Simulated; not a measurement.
C6H4CuF3O3 at 10 levels of theory: results, times and hardware

C6H4CuF3O3 has 17 atoms, and is taken here as neutral and with spin multiplicity 1. A run at the CCSD(T)/def2-SVP level (219 basis functions) needed 12 s, on one NVIDIA H100 GPU and 2 threads of an AMD EPYC 7R13 (Zen 3), building on an earlier run. Every run below took under a minute.

Neighbour distances include: Cu–O 1.95 to 1.96 Å, Cu–C 1.78 Å, C–F 1.34 to 1.36 Å, C–O 1.15 to 1.28 Å. Single points, run with an electronic-structure code. Settings: no search from other starts.

Method        Basis                      Energy (hartree)  Correlation energy (hartree)  HOMO–LUMO gap (eV)  Dipole (D)  Wall time  Hardware                                            Notes
PBE-D4        def2-TZVP (441 functions)  −2396.15660       –                             2.89                2.63        15 s       1 × NVIDIA H100 + 2 threads, AMD EPYC 7R13 (Zen 3)  density fitting; started from an earlier run; also forces
B97M-V        def2-TZVP (441 functions)  −2396.66690       –                             3.35                –           8.5 s      1 × NVIDIA H100 + 2 threads, AMD EPYC 7R13 (Zen 3)  density fitting; started from an earlier run
r²SCAN-D4     def2-TZVP (441 functions)  −2396.81445       –                             3.26                –           8.5 s      1 × NVIDIA H100 + 2 threads, AMD EPYC 7R13 (Zen 3)  density fitting; started from an earlier run
HF            STO-3G (82 functions)      −2362.71181       –                             7.88                –           8.0 s      2 threads, AMD EPYC 7R13 (Zen 3)
CAM-B3LYP-D4  def2-TZVP (441 functions)  −2397.02267       –                             7.40                –           9.0 s      1 × NVIDIA H100 + 2 threads, AMD EPYC 7R13 (Zen 3)  density fitting; started from an earlier run
PBE0-D4       def2-TZVP (441 functions)  −2396.13139       –                             5.05                2.90        12 s       1 × NVIDIA H100 + 2 threads, AMD EPYC 7R13 (Zen 3)  density fitting; started from an earlier run; also forces
PBE-QIDH      def2-TZVP (441 functions)  −2395.72283       –                             –                   –           5.5 s      1 × NVIDIA H100 + 2 threads, AMD EPYC 7R13 (Zen 3)  21 frozen orbitals; density fitting; started from an earlier run
MP2           def2-TZVP (441 functions)  −2394.56057       −2.83169                      –                   –           8.0 s      1 × NVIDIA H100 + 2 threads, AMD EPYC 7R13 (Zen 3)  21 frozen orbitals; started from an earlier run
RPA@PBE       def2-TZVP (441 functions)  −2395.67936       −4.16269                      –                   –           8.5 s      1 × NVIDIA H100 + 2 threads, AMD EPYC 7R13 (Zen 3)  21 frozen orbitals; started from an earlier run
CCSD(T)       def2-SVP (219 functions)   −2392.88566       −2.28646                      –                   –           12 s       1 × NVIDIA H100 + 2 threads, AMD EPYC 7R13 (Zen 3)  21 frozen orbitals; started from an earlier run

No ratio to PBE-D4/def2-TZVP is drawn for the higher levels, because of different settings or a start from an earlier run.

The CCSD(T)/def2-SVP run was launched with:
    dft run in.yaml --threads 2 --pin off --events-out ev --progress --plain --max-ram 32768MiB --backend cuda --devices 0, --max-vram 18GiB

Each time is the wall time of a single run on a shared host, where other jobs can slow it. Other jobs may have used the GPU too. The program was a development build of December 2026, and later builds may differ in speed. The results hold for the settings shown, and need not be converged.
